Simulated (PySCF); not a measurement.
# What PBE0 and B3LYP cost for C4H9NSeSi

C4H9NSeSi (SMILES C=CN(C)C([SiH3])=[Se]) has 16 atoms, and is taken here as neutral and with spin multiplicity 1. An NMR calculation at the B3LYP/pcSseg-1 level (195 basis functions) finished in 55 s in PySCF, on 1 thread of an Arm Neoverse N1.

Neighbour distances include: C–Se 1.81 Å, Si–C 1.91 Å, C–N 1.34 to 1.45 Å, C–C 1.33 Å. NMR calculations, computed with PySCF 2.14.0 (with in-house routines). Settings: pcSseg-1 (195 functions); density fitting.

| Method | Mean C shielding (ppm) | Mean H shielding (ppm) | HOMO–LUMO gap (eV) | Wall time | Hardware |
| --- | --- | --- | --- | --- | --- |
| B3LYP | 49.9 | 27.04 | 3.52 | 55 s | 1 thread, Arm Neoverse N1 |
| PBE0 | 55.7 | 26.85 | 3.93 | 20 s | 1 thread, Intel Xeon 6975P-C (Granite Rapids) |

No ratio is drawn from the two times, since the runs differ in hardware.

Each time is the wall time of a single run on a host shared with other jobs, which makes it rough. Results belong to these settings; their convergence is not shown here.
